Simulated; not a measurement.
# What PBE and r²SCAN cost for TaOs3

The system is a crystal of composition TaOs3. A relaxation of cell and atoms at the r²SCAN level (4 atoms, 12×12×12 k mesh) finished in 1.8 min, on 1 thread of an Arm Neoverse V1. Every run below took under five minutes.

Starting cell: 4 atoms, space group Pm-3m, edges of 3.933 Å, angles of 90°, 15.21 Å³ per atom. Relaxations of cell and atoms, run with an electronic-structure code. Settings: a 12×12×12 k mesh; no spin polarisation.

| Method | Basis | Relaxed volume (Å³/atom) | Gap (eV) | Wall time | Hardware |
| --- | --- | --- | --- | --- | --- |
| PBE | PAW, 420 eV | 15.17 | none | 43 s | 1 thread, Intel Xeon Platinum 8175M (Skylake) |
| r²SCAN | PAW, 500 eV | 14.90 | none | 1.8 min | 1 thread, Arm Neoverse V1 |

No ratio is drawn from the two times, since the runs differ in hardware and settings.

The r²SCAN run was launched with `dft run input.yaml --threads 1 --pin off --max-ram 2560MiB --backend cpu --events-out ev --progress --plain --runs-dir out`.

Each time is the wall time of a single run on a shared host, where other jobs can slow it. The program was a development build of December 2026, and later builds may differ in speed. Results belong to these settings; their convergence is not shown here.
